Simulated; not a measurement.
# How long does r²SCAN take for CBLiO?

CBLiO has 4 atoms, and is taken here as neutral and with spin multiplicity 1. A run at the r²SCAN-D4/def2-SVP level (51 basis functions) finished in 1.0 s, on 1 thread of an Arm Neoverse V2.

Neighbour distances include: C–O 1.30 Å, B–O 1.43 Å, B–C 1.53 Å, Li–O 1.91 Å. Single points, computed with an electronic-structure code. Each one ran with 1 thread of an Arm Neoverse V2.
- r²SCAN-D4 (def2-SVP, 51 functions; no search from other starts): 1.0 s; energy −145.34541 hartree
- HF (STO-3G, 20 functions): 0.08 s; energy −142.80633 hartree

No ratio is drawn from the two times, since the runs differ in settings.

The r²SCAN-D4/def2-SVP run was launched with `dft run input.yaml --threads 1 --pin off --max-ram 2610MiB --events-out events.jsonl --progress --plain --runs-dir runs`.

Times are wall-clock times, each measured once on a shared host, where other jobs can slow it. The times of the program are those of a development build of December 2026. Unless noted, its times include a search for a lower state from other starts. The results hold for the settings shown, and need not be converged.
